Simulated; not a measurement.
How long does HSE06 take for Al36C3N37H9?

The system is a slab of composition Al36C3N37H9. A run at the HSE06-D3(BJ) level (85 atoms, 1×1×1 k mesh) needed 38 s, on 8 threads of an Intel Xeon Platinum 8488C (Sapphire Rapids). Every run below took under a minute.

Cell: 85 atoms, edges of 9.336, 9.964 and 21.788 Å, angles of 90°. Single points, computed with an electronic-structure code. Settings: a 1×1×1 k mesh; no spin polarisation.

Method        Basis        Gap (eV)  Largest force (eV/Å)  Wall time  Hardware                                                Notes
LDA           PAW, 420 eV  1.53      2.826                 1.7 s      1 × NVIDIA H100 + 4 threads, AMD EPYC 7R13 (Zen 3)      also forces
PBE           PAW, 420 eV  1.52      2.519                 1.9 s      1 × NVIDIA H100 + 4 threads, AMD EPYC 7R13 (Zen 3)      also forces
r²SCAN        PAW, 500 eV  1.86      2.915                 3.2 s      1 × NVIDIA H100 + 4 threads, AMD EPYC 7R13 (Zen 3)      also forces
HSE06-D3(BJ)  PAW, 420 eV  2.56      –                     38 s       8 threads, Intel Xeon Platinum 8488C (Sapphire Rapids)
HSE06-D3(BJ)  PAW, 420 eV  2.56      –                     6.5 s      1 × NVIDIA H100 + 4 threads, AMD EPYC 7R13 (Zen 3)

No ratio to PBE is drawn for r²SCAN, HSE06-D3(BJ) (CPU) or HSE06-D3(BJ) (GPU), since the runs differ in hardware or settings. From PBE to HSE06-D3(BJ) (CPU) the gap goes from 1.52 to 2.56 eV. The forces show that the atoms are well away from equilibrium.

The HSE06-D3(BJ) (CPU) run was launched with:
    dft run input.yaml --threads 8 --pin off --max-ram 15360MiB --backend cpu --events-out ev --progress --plain --runs-dir out

Times are wall-clock times, each measured once on a host shared with other jobs, which makes it rough. Other jobs may have used the GPU too. The times of the program are those of a development build of December 2026. Gaps lie between the cell's highest filled and lowest empty level on the k mesh. The results hold for the settings shown, and need not be converged.
